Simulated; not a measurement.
# C4H8SSe: results and run times by method

C4H8SSe (SMILES SCC1C[Se]C1) has 14 atoms, and is taken here as neutral and with spin multiplicity 1. A run at the CCSD(T)/def2-SVP level (146 basis functions) needed 33 s, on 4 threads of an Arm Neoverse V1.

Neighbour distances include: C–Se 2.00 Å, C–S 1.84 Å, C–C 1.52 to 1.54 Å, S–H 1.35 Å. Single points, computed with an electronic-structure code. Each one ran with 4 threads of an Arm Neoverse V1.

| Method | Basis | Energy (hartree) | Correlation energy (hartree) | Wall time | Notes |
| --- | --- | --- | --- | --- | --- |
| MP2 | def2-TZVPP (326 functions) | −2954.67968 | −1.13624 | 11 s | 18 frozen orbitals |
| CCSD(T) | def2-SVP (146 functions) | −2953.95789 | −1.02362 | 33 s | 18 frozen orbitals |

No cost ratio is given, since the runs differ in settings.

Another geometry was used too. Neighbour distances include: C–Se 1.98 Å, C–S 1.83 Å, C–C 1.52 to 1.53 Å, S–H 1.33 Å. Single point, run with an electronic-structure code. Settings: def2-SVP (146 functions); no search from other starts. r²SCAN-D4 took 2.4 s on 4 threads of an Arm Neoverse V1. Result: energy −2956.29983 hartree.

The CCSD(T)/def2-SVP run was launched with `dft run input.yaml --threads 4 --pin off --max-ram 7830MiB --events-out events.jsonl --progress --plain --runs-dir runs`.

Times are wall-clock times, each measured once on a host shared with other jobs, which makes it rough. The times of the program are those of a development build of December 2026. Unless noted, its times include a search for a lower state from other starts. The results hold for the settings shown, and need not be converged.
